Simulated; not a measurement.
# What HF and r²SCAN cost for C5H7NOSe

C5H7NOSe (SMILES C[Se]c1oncc1C) has 15 atoms, and is taken here as neutral and with spin multiplicity 1. A run at the r²SCAN-D4/def2-SVP level (165 basis functions) took 2.3 s, on 4 threads of an Arm Neoverse V2.

Neighbour distances include: C–Se 1.88 to 1.95 Å, N–O 1.36 Å, C–O 1.34 Å, C–N 1.31 Å. Single points, run with an electronic-structure code. Hardware for each run: 4 threads of an Arm Neoverse V2.
- r²SCAN-D4 (def2-SVP, 165 functions; no search from other starts): 2.3 s; energy −2725.49782 hartree
- HF (STO-3G, 60 functions): 0.26 s; energy −2692.22116 hartree

No cost ratio is given, since the runs differ in settings.

The r²SCAN-D4/def2-SVP run was launched with `dft run input.yaml --threads 4 --pin off --max-ram 7830MiB --events-out events.jsonl --progress --plain --runs-dir runs`.

Each time is the wall time of a single run on a shared host, where other jobs can slow it. The program was a development build of December 2026, and later builds may differ in speed. Unless noted, its times include a search for a lower state from other starts. The results hold for the settings shown, and need not be converged.
